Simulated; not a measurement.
# Be2Au: results and run times by method

The system is a crystal of composition Be2Au. A relaxation of cell and atoms at the r²SCAN level (6 atoms, 6×6×6 k mesh) finished in 22 s, on 1 thread of an Arm Neoverse V1. Every run below took under a minute.

Starting cell: 6 atoms, space group Fd-3m, edges of 4.433 Å, angles of 60°, 10.27 Å³ per atom. Relaxation of cell and atoms, run with an electronic-structure code. Settings: plane waves to 500 eV with PAW; a 6×6×6 k mesh; no spin polarisation. r²SCAN took 22 s on 1 thread of an Arm Neoverse V1. Result: relaxed volume 10.94 Å³/atom, no gap.

Starting cell: 6 atoms, space group Fd-3m, edges of 4.405 Å, angles of 60°, 10.07 Å³ per atom. Relaxation of cell and atoms, run with an electronic-structure code. Settings: plane waves to 420 eV with PAW; a 6×6×6 k mesh; no spin polarisation. PBEsol took 4.5 s on 1 thread of an Intel Xeon 6975P-C (Granite Rapids). Result: relaxed volume 10.78 Å³/atom, no gap.

The r²SCAN run was launched with `dft run input.yaml --threads 1 --pin off --max-ram 2560MiB --backend cpu --events-out ev --progress --plain --runs-dir out`.

Each time is the wall time of a single run on a shared host, where other jobs can slow it. The program was a development build of December 2026, and later builds may differ in speed. Results belong to these settings; their convergence is not shown here.
